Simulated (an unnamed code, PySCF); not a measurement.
# Timings for BO: PBE, CCSD(T) and more

BO (SMILES [B-]=O) has 2 atoms, and is taken here with a charge of −1 and with spin multiplicity 1.

Neighbour distances at the start: B–O 1.23 Å. Geometry optimisations, run with the unnamed code.

| Method | Basis | Energy (hartree) | Correlation energy (hartree) | Wall time | Hardware | Notes |
| --- | --- | --- | --- | --- | --- | --- |
| PBE-D4 | def2-TZVPPD (77 functions) | −100.03986 | – | 3.1 s | 1 thread, Arm Neoverse V1 |  |
| r²SCAN-D4 | def2-TZVPPD (77 functions) | −100.10021 | – | 4.8 s | 1 thread, Arm Neoverse V1 |  |
| B3LYP-D4 | def2-TZVPPD (77 functions) | −100.16621 | – | 3.0 s | 1 thread, Arm Neoverse V1 |  |
| B2PLYP | def2-TZVPPD (77 functions) | −100.08991 | – | 9.5 s | 1 thread, Arm Neoverse V1 | 2 frozen orbitals |
| MP2 | def2-TZVPPD (77 functions) | −99.94549 | −0.33376 | 3.6 s | 1 thread, Intel Xeon 6975P-C (Granite Rapids) | 2 frozen orbitals |
| CCSD(T) | aug-cc-pV(T+d)Z | −99.96733 | −0.35867 | 2.0 min | 2 threads, AMD EPYC (Zen 3) | 2 frozen orbitals |

No ratio to PBE-D4/def2-TZVPPD is drawn for the higher levels, because of different hardware or settings or possibly different numbers of steps.

Another geometry was used too. Neighbour distances: B–O 1.24 Å. Single points, run with PySCF 2.14.0 (with in-house routines). Each one ran with 1 thread of an Arm Neoverse V2.

| Method | Basis | Energy (hartree) | Correlation energy (hartree) | HOMO–LUMO gap (eV) | Notes |
| --- | --- | --- | --- | --- | --- |
| HF | aug-cc-pVTZ (92 functions) | −99.60942 | – | 7.52 | density fitting |
| B3LYP-D3(BJ) | ma-def2-TZVP (70 functions) | −100.16591 | – | 3.95 | density fitting |
| MP2 | aug-cc-pVTZ (92 functions) | −99.94862 | −0.33914 | – | 2 frozen orbitals |
| CCSD(T) | aug-cc-pVTZ (92 functions) | −99.96715 | −0.35768 | – | 2 frozen orbitals |

No ratio to HF/aug-cc-pVTZ is drawn for B3LYP-D3(BJ)/ma-def2-TZVP, MP2/aug-cc-pVTZ or CCSD(T)/aug-cc-pVTZ, since the runs differ in settings. MP2/aug-cc-pVTZ gives 95 % of the correlation energy of CCSD(T)/aug-cc-pVTZ.

The CCSD(T)/aug-cc-pV(T+d)Z run was launched with `dft run input.yaml --threads 2 --pin off --max-ram 5120MiB --backend cpu --events-out ev --progress --plain --runs-dir out`.

Times are wall-clock times, each measured once on a host shared with other jobs, which makes it rough. The unnamed code was a development build of December 2026, and later builds may differ in speed. Unless noted, its times include a search for a lower state from other starts. The results hold for the settings shown, and need not be converged.
